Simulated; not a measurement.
Timings for C2H8CaSi: r²SCAN, CCSD(T) and more

C2H8CaSi (SMILES C[SiH2][Ca][CH3]) has 12 atoms, and is taken here as neutral and with spin multiplicity 1. A run at the CCSD(T)/def2-SVP level (110 basis functions) took 11 s, on 2 threads of an Arm Neoverse V2. Every run below took under a minute.

Neighbour distances include: Ca–Si 2.97 Å, Ca–C 2.36 Å, Si–C 1.93 Å, Si–H 1.51 Å. Single points, computed with an electronic-structure code. Each run used 2 threads of an Arm Neoverse V2.

Method   Basis                       Energy (hartree)  Correlation energy (hartree)  Wall time  Notes
MP2      def2-TZVPP (252 functions)  −1046.79683       −0.70840                      6.0 s      12 frozen orbitals
CCSD(T)  def2-SVP (110 functions)    −1046.41958       −0.60585                      11 s       12 frozen orbitals

No ratio is drawn from the two times, since the runs differ in settings.

Another geometry was used too. Neighbour distances include: Ca–Si 2.74 Å, Ca–C 2.33 Å, Si–C 1.92 Å, Si–H 1.49 to 1.50 Å. Single point, run with an electronic-structure code. Settings: def2-SVP (110 functions); no search from other starts. r²SCAN-D4 took 2.9 s on 2 threads of an Arm Neoverse V2. Result: energy −1047.71062 hartree.

The CCSD(T)/def2-SVP run was launched with:
    dft run input.yaml --threads 2 --pin off --max-ram 4350MiB --events-out events.jsonl --progress --plain --runs-dir runs

Times are wall-clock times, each measured once on a host shared with other jobs, which makes it rough. The program was a development build of December 2026, and later builds may differ in speed. Unless noted, its times include a search for a lower state from other starts. The results hold for the settings shown, and need not be converged.
